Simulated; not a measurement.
# The cost of calculations on CH10BNSi2

CH10BNSi2 (SMILES NB([SiH3])C[SiH3]) has 15 atoms, and is taken here as neutral and with spin multiplicity 1. A run at the CCSD(T)/def2-TZVPP level (317 basis functions) needed 4.0 min, on 4 threads of an AMD EPYC 9R45 (Zen 5).

Neighbour distances include: Si–C 1.88 Å, B–Si 2.03 Å, B–N 1.39 Å, B–C 1.57 Å. Single points, computed with an electronic-structure code. Each one ran with 4 threads of an AMD EPYC 9R45 (Zen 5).

| Method | Basis | Energy (hartree) | Correlation energy (hartree) | HOMO–LUMO gap (eV) | Dipole (D) | Wall time | Notes |
| --- | --- | --- | --- | --- | --- | --- | --- |
| PBE-D4 | def2-TZVPP (317 functions) | −702.34473 | – | 5.22 | 2.40 | 1.6 s | also forces |
| r²SCAN-D4 | def2-TZVPP (317 functions) | −702.68852 | – | 5.71 | 2.37 | 2.2 s | also forces |
| B3LYP-D4 | def2-TZVPP (317 functions) | −702.89494 | – | 6.97 | 2.33 | 2.8 s | also forces |
| PBE0-D4 | def2-TZVPP (317 functions) | −702.42656 | – | 7.33 | – | 1.8 s |  |
| ωB97X-V | def2-TZVPP (317 functions) | −702.69326 | – | 11.79 | – | 4.1 s |  |
| B2PLYP | def2-TZVPP (317 functions) | −702.45772 | – | – | – | 3.1 s | 13 frozen orbitals |
| MP2 | def2-QZVPP (611 functions) | −701.62631 | −0.80053 | – | – | 14 s | 13 frozen orbitals |
| CCSD(T) | def2-TZVPP (317 functions) | −701.65334 | −0.85133 | – | – | 4.0 min | 13 frozen orbitals |

At the same numerical settings on the same kind of machine, r²SCAN-D4/def2-TZVPP took about 1.5 times as long as PBE-D4/def2-TZVPP, and B3LYP-D4/def2-TZVPP about 1.8 times. No ratio to PBE-D4/def2-TZVPP is drawn for the other higher levels, since the runs differ in settings.

The CCSD(T)/def2-TZVPP run was launched with `dft run in.yaml --threads 4 --pin off --events-out ev --progress --plain --max-ram 10444MiB`.

Each time is the wall time of a single run on a host shared with other jobs, which makes it rough. The program was a development build of December 2026, and later builds may differ in speed. Unless noted, its times include a search for a lower state from other starts. Results belong to these settings; their convergence is not shown here.
